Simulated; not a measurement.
# Timings for MgB2NH2Cl: r²SCAN and PBE0

MgB2NH2Cl has 7 atoms, and is taken here as neutral and with spin multiplicity 3, which need not be its ground state. A run at the PBE0/def2-TZVPD level (210 basis functions) finished in 2.0 min, on 1 thread of an AMD EPYC (Zen 3). Every run below took under five minutes.

Neighbour distances: Mg–Cl 2.20 Å, Mg–B 2.20 Å, B–N 1.27 to 1.40 Å, B–H 1.21 Å. Single point, run with an electronic-structure code. Settings: def2-TZVPD (210 functions); unrestricted. PBE0 took 2.0 min on 1 thread of an AMD EPYC (Zen 3). Result: energy −765.55881 hartree.

Another geometry was used too. Neighbour distances: Mg–Cl 2.12 Å, Mg–B 2.04 Å, B–N 1.26 to 1.39 Å, B–H 1.17 Å. Single point, computed with an electronic-structure code. Settings: def2-SVP (88 functions); unrestricted; no search from other starts. r²SCAN-D4 took 16 s on 1 thread of an AMD EPYC (Zen 3). Result: energy −765.48887 hartree.

The PBE0/def2-TZVPD run was launched with `dft run input.yaml --threads 1 --pin off --max-ram 2610MiB --events-out events.jsonl --progress --plain --runs-dir runs`.

Times are wall-clock times, each measured once on a host shared with other jobs, which makes it rough. The program was a development build of December 2026, and later builds may differ in speed. Unless noted, its times include a search for a lower state from other starts. Results belong to these settings; their convergence is not shown here.
